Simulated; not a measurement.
# The cost of calculations on Nb4O10

Nb4O10 has 14 atoms, and is taken here with a charge of +1 and with spin multiplicity 2. A run at the PBE0-D4/def2-SVP level (264 basis functions) needed 2.4 min, on 4 threads of an Intel Xeon 6975P-C (Granite Rapids). Every run below took under five minutes.

Neighbour distances: Nb–Nb 3.38 Å, Nb–O 1.72 to 1.94 Å. Single points, run with an electronic-structure code. Settings: def2-SVP (264 functions); unrestricted; no search from other starts; core potential. Hardware for each run: 4 threads of an Intel Xeon 6975P-C (Granite Rapids).

| Method | Energy (hartree) | Wall time | Notes |
| --- | --- | --- | --- |
| LDA | −974.46500 | 16 s | started from an earlier run |
| PBE-D4 | −979.50610 | 33 s | started from an earlier run |
| PBE0-D4 | −979.19963 | 2.4 min |  |

No ratio to PBE-D4 is drawn for PBE0-D4, since the runs differ in settings.

The PBE0-D4 run was launched with `dft run in.yaml --threads 4 --pin off --events-out ev --progress --plain --max-ram 6963MiB`.

Each time is the wall time of a single run on a host shared with other jobs, which makes it rough. The program was a development build of December 2026, and later builds may differ in speed. The results hold for the settings shown, and need not be converged.
